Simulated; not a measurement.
The cost of calculations on CAuBO

CAuBO (SMILES O=C=[B][Au]) has 4 atoms, and is taken here as neutral and with spin multiplicity 1. A run at the PBE0/def2-TZVPD level (157 basis functions) finished in 8.1 s, on 1 thread of an Intel Xeon at 2.5 GHz (Skylake/Cascade Lake).

Neighbour distances: Au–B 1.96 Å, C–O 1.19 Å, B–C 1.42 Å. Single point, computed with an electronic-structure code. Settings: def2-TZVPD (157 functions); core potential. PBE0 took 8.1 s on 1 thread of an Intel Xeon at 2.5 GHz (Skylake/Cascade Lake). Result: energy −273.70601 hartree.

Another geometry was used too. Neighbour distances: Au–B 1.94 Å, C–O 1.19 Å, B–C 1.39 Å. Single point, computed with an electronic-structure code. Settings: def2-SVP (74 functions); no search from other starts; core potential. r²SCAN-D4 took 15 s on 1 thread of an Intel Xeon at 2.5 GHz (Skylake/Cascade Lake). Result: energy −273.69244 hartree.

The PBE0/def2-TZVPD run was launched with:
    dft run input.yaml --threads 1 --pin off --max-ram 2610MiB --events-out events.jsonl --progress --plain --runs-dir runs

Times are wall-clock times, each measured once on a shared host, where other jobs can slow it. The times of the program are those of a development build of December 2026. Unless noted, its times include a search for a lower state from other starts. Results belong to these settings; their convergence is not shown here.
